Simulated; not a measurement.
# Timings for CH10OSi2: PBE, CCSD(T) and more

CH10OSi2 has 14 atoms, and is taken here as neutral and with spin multiplicity 1. A run at the CCSD(T)/def2-TZVPP level (286 basis functions) finished in 1.9 min, on 8 threads of an Arm Neoverse V1.

Neighbour distances include: Si–Si 2.34 Å, C–O 1.41 Å, Si–H 1.49 Å, O–H 0.96 Å. No bond of normal length joins Si2H6 and CH4O, which come within 2.69 Å. The geometry need not be a minimum. Single points, run with an electronic-structure code. Each one ran with 8 threads of an Arm Neoverse V1.

| Method | Basis | Energy (hartree) | Correlation energy (hartree) | HOMO–LUMO gap (eV) | Wall time | Notes |
| --- | --- | --- | --- | --- | --- | --- |
| BLYP-D4 | def2-TZVPP (286 functions) | −698.32609 | – | – | 1.4 s |  |
| PBE-D4 | def2-TZVPP (286 functions) | −697.91846 | – | – | 1.4 s |  |
| B97M-V | def2-TZVPP (286 functions) | −698.19567 | – | – | 6.0 s |  |
| r²SCAN-D4 | def2-TZVPP (286 functions) | −698.24535 | – | – | 2.7 s |  |
| HF | STO-3G (38 functions) | −688.23951 | – | – | 0.10 s |  |
| B3LYP-D4 | def2-TZVPP (286 functions) | −698.43880 | – | – | 1.8 s |  |
| PBE0-D4 | def2-TZVPP (286 functions) | −697.99039 | – | 8.15 | 1.9 s |  |
| ωB97M-V | def2-TZVPP (286 functions) | −698.24711 | – | – | 5.5 s |  |
| B2PLYP | def2-TZVPP (286 functions) | −698.02549 | – | – | 3.5 s | 12 frozen orbitals |
| MP2 | def2-QZVPP (554 functions) | −697.23261 | −0.74891 | – | 16 s | 12 frozen orbitals |
| RPA@PBE | def2-TZVPP (286 functions) | −697.66124 | −1.25922 | – | 3.6 s | 12 frozen orbitals |
| CCSD(T) | def2-TZVPP (286 functions) | −697.25132 | −0.79125 | – | 1.9 min | 12 frozen orbitals |

On like hardware and at like settings, B2PLYP/def2-TZVPP took about 2.4 times as long as PBE-D4/def2-TZVPP, RPA@PBE/def2-TZVPP about 2.5 times and CCSD(T)/def2-TZVPP about 78 times. No ratio to PBE-D4/def2-TZVPP is drawn for MP2/def2-QZVPP, since the runs differ in settings.

The CCSD(T)/def2-TZVPP run was launched with `dft run in.yaml --threads 8 --pin off --events-out ev --progress --plain --max-ram 19148MiB`.

Times are wall-clock times, each measured once on a host shared with other jobs, which makes it rough. The program was a development build of December 2026, and later builds may differ in speed. Unless noted, its times include a search for a lower state from other starts. The results hold for the settings shown, and need not be converged.
